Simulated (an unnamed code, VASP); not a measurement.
How long does r²SCAN take for MgGeAs2?

The system is a crystal of composition MgGeAs2. A relaxation of cell and atoms at the r²SCAN+rVV10 level (8 atoms, 6×6×6 k mesh) took 37 s in the unnamed code, on 4 threads of an Intel Xeon 6975P-C (Granite Rapids).

Starting cell: 8 atoms, space group I4_1/amd, edges of 6.620 Å, angles of 131.9°, 131.9° and 70.5°, 19.71 Å³ per atom. Relaxation of cell and atoms, run with the unnamed code. Further output: fields on a grid. Settings: plane waves to 500 eV with PAW; a 6×6×6 k mesh; no spin polarisation. r²SCAN+rVV10 took 37 s on 4 threads of an Intel Xeon 6975P-C (Granite Rapids). Result: relaxed volume 19.78 Å³/atom, no gap.

The cell is the same as at the start above. Single point with forces and stress, computed with VASP 6.6.1. Settings: plane waves to 600 eV with PAW (As, Ge_d, Mg); a 6×6×6 k mesh; no spin polarisation; PBEsol. Result: no gap, pressure 0.1 GPa, largest force 0.009 eV/Å.

The r²SCAN+rVV10 run was launched with:
    dft run input.yaml --threads 4 --pin off --max-ram 4608MiB --backend cpu --events-out ev --progress --plain --runs-dir out

Each time is the wall time of a single run on a host shared with other jobs, which makes it rough. The times of the unnamed code are those of a development build of December 2026. The results hold for the settings shown, and need not be converged.
